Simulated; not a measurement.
PbSn5Se6: results and run times by method

The system is a crystal of composition PbSn5Se6. A run at the r²SCAN level (12 atoms, 8×8×2 k mesh) needed 94 s, on 4 threads of an AMD EPYC 7R43 (Zen 3). Every run below took under five minutes.

Cell: 12 atoms, space group P4/mmm, edges of 4.304, 4.304 and 18.265 Å, angles of 90°, 28.20 Å³ per atom. Single points with forces and stress, run with an electronic-structure code. Settings: no spin polarisation. Each run used 4 threads of an AMD EPYC 7R43 (Zen 3).

Method  Basis        k mesh  Gap (eV)  Pressure (GPa)  Largest force (eV/Å)  Wall time  Notes
LDA     PAW, 420 eV  8×8×2   0.30      −4.1            0.010                 86 s       also bands on a path, DOS, populations and fields on a grid
PBE     PAW, 420 eV  6×6×2   0.25      −0.1            0.006                 11 s
r²SCAN  PAW, 500 eV  8×8×2   0.10      −1.0            0.013                 94 s       also bands on a path, DOS and populations

No ratio to PBE is drawn for r²SCAN, since the runs differ in settings.

The r²SCAN run was launched with:
    dft run input.yaml --threads 4 --pin off --max-ram 8192MiB --backend cpu --events-out ev --progress --plain --runs-dir out

Each time is the wall time of a single run on a host shared with other jobs, which makes it rough. The times of the program are those of a development build of December 2026. Gaps are read on the k mesh, which can miss the band edges. The results hold for the settings shown, and need not be converged.
